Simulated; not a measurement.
What HF and r²SCAN cost for BSi3

BSi3 (SMILES B1=[Si]=[Si]=[Si]1) has 4 atoms, and is taken here as neutral and with spin multiplicity 2. A run at the r²SCAN-D4/def2-SVP level (68 basis functions) took 2.5 s, on 1 thread of an Intel Xeon Platinum 8375C (Ice Lake). Every run below took under ten seconds.

Neighbour distances: Si–Si 2.32 Å, B–Si 1.87 Å. Single points, run with an electronic-structure code. Settings: unrestricted. Each run used 1 thread of an Intel Xeon Platinum 8375C (Ice Lake).

Method     Basis                    Energy (hartree)  Wall time  Notes
r²SCAN-D4  def2-SVP (68 functions)  −892.79967        2.5 s      no search from other starts
HF         STO-3G (32 functions)    −880.92639        2.7 s

No ratio is drawn from the two times, since the runs differ in settings. ⟨S²⟩ of the unrestricted determinant reaches 1.16, against 0.75 for a pure spin state.

The r²SCAN-D4/def2-SVP run was launched with:
    dft run input.yaml --threads 1 --pin off --max-ram 2610MiB --events-out events.jsonl --progress --plain --runs-dir runs

Times are wall-clock times, each measured once on a host shared with other jobs, which makes it rough. The program was a development build of December 2026, and later builds may differ in speed. Unless noted, its times include a search for a lower state from other starts. The results hold for the settings shown, and need not be converged.
